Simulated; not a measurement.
# TlAs at 2 levels of theory: results, times and hardware

The system is a crystal of composition TlAs. A run at the r²SCAN level (4 atoms, 8×8×10 k mesh) needed 65 s, on 1 thread of an Intel Xeon Platinum 8259CL (Cascade Lake). Every run below took under five minutes.

Cell: 4 atoms, space group Cmcm, edges of 6.533, 6.533 and 3.767 Å, angles of 90°, 90° and 133.6°, 29.13 Å³ per atom. Single points with forces and stress, run with an electronic-structure code. Settings: an 8×8×10 k mesh; no spin polarisation. Hardware for each run: 1 thread of an Intel Xeon Platinum 8259CL (Cascade Lake).

| Method | Basis | Gap (eV) | Pressure (GPa) | Largest force (eV/Å) | Wall time | Notes |
| --- | --- | --- | --- | --- | --- | --- |
| PBE | PAW, 420 eV | none | 0.0 | 0.000 | 1.9 min | also bands on a path, DOS, Bader charges and populations |
| r²SCAN | PAW, 500 eV | none | −1.0 | 0.240 | 65 s |  |

No cost ratio is given, since the runs differ in settings.

The r²SCAN run was launched with `dft run input.yaml --threads 1 --pin off --max-ram 2560MiB --backend cpu --events-out ev --progress --plain --runs-dir out`.

Each time is the wall time of a single run on a host shared with other jobs, which makes it rough. The program was a development build of December 2026, and later builds may differ in speed. Results belong to these settings; their convergence is not shown here.
